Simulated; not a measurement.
# The cost of calculations on GaHO

GaHO has 3 atoms, and is taken here as neutral and with spin multiplicity 3, which need not be its ground state. A run at the CCSDTQ/cc-pVDZ level (46 basis functions) finished in 2.0 min, on one NVIDIA H100 GPU and 2 threads of an AMD EPYC 7R13 (Zen 3). Every run below took under five minutes.

Neighbour distances: Ga–O 1.84 Å, Ga–H 1.61 Å. Single points, computed with an electronic-structure code. Settings: unrestricted.

| Method | Basis | Energy (hartree) | Correlation energy (hartree) | Dipole (D) | Wall time | Hardware | Notes |
| --- | --- | --- | --- | --- | --- | --- | --- |
| PBE | cc-pVDZ (46 functions) | −2000.16530 | – | – | 3.1 s | 1 thread, AMD EPYC 7R13 (Zen 3) |  |
| r²SCAN | cc-pVDZ (46 functions) | −2000.49222 | – | 1.76 | 5.5 s | 1 thread, AMD EPYC 7R13 (Zen 3) | also forces |
| HF | cc-pVDZ (46 functions) | −1998.60069 | – | – | 1.9 s | 1 thread, AMD EPYC 7R13 (Zen 3) |  |
| B3LYP | cc-pVDZ (46 functions) | −2000.59079 | – | – | 2.5 s | 1 thread, AMD EPYC 7R13 (Zen 3) |  |
| PBE0 | cc-pVDZ (46 functions) | −2000.20533 | – | 1.84 | 2.5 s | 1 thread, AMD EPYC 7R13 (Zen 3) | also forces |
| ωB97M-V | cc-pVDZ (46 functions) | −2000.41011 | – | 1.87 | 9.5 s | 1 thread, AMD EPYC 7R13 (Zen 3) | also forces |
| B2PLYP | cc-pVDZ (46 functions) | −2000.05934 | – | – | 2.7 s | 1 thread, AMD EPYC 7R13 (Zen 3) | 15 frozen orbitals |
| RPA@PBE | cc-pVDZ (46 functions) | −1998.91279 | −0.35554 | – | 5.5 s | 1 thread, AMD EPYC 7R13 (Zen 3) | 15 frozen orbitals |
| CCSD(T) | cc-pVTZ (87 functions) | −1998.97331 | −0.27464 | – | 39 s | 1 thread, AMD EPYC 7R13 (Zen 3) | 15 frozen orbitals; also forces |
| CCSDT(Q) | cc-pVDZ (46 functions) | −1998.81797 | −0.21727 | – | 20 s | 1 thread, AMD EPYC 7R13 (Zen 3) | 15 frozen orbitals |
| CCSDTQ | cc-pVDZ (46 functions) | −1998.81790 | −0.21720 | – | 2.0 min | 1 × NVIDIA H100 + 2 threads, AMD EPYC 7R13 (Zen 3) | 15 frozen orbitals |

No ratio to PBE/cc-pVDZ is drawn for the higher levels, because of different hardware or settings or searches for a lower state.

The CCSDTQ/cc-pVDZ run was launched with `dft run in.yaml --threads 2 --pin off --events-out ev --progress --plain --max-ram 24576MiB --backend cuda --devices 0, --max-vram 18GiB`.

Each time is the wall time of a single run on a shared host, where other jobs can slow it. Other jobs may have used the GPU too. The times of the program are those of a development build of December 2026. Unless noted, its times include a search for a lower state from other starts. The results hold for the settings shown, and need not be converged.
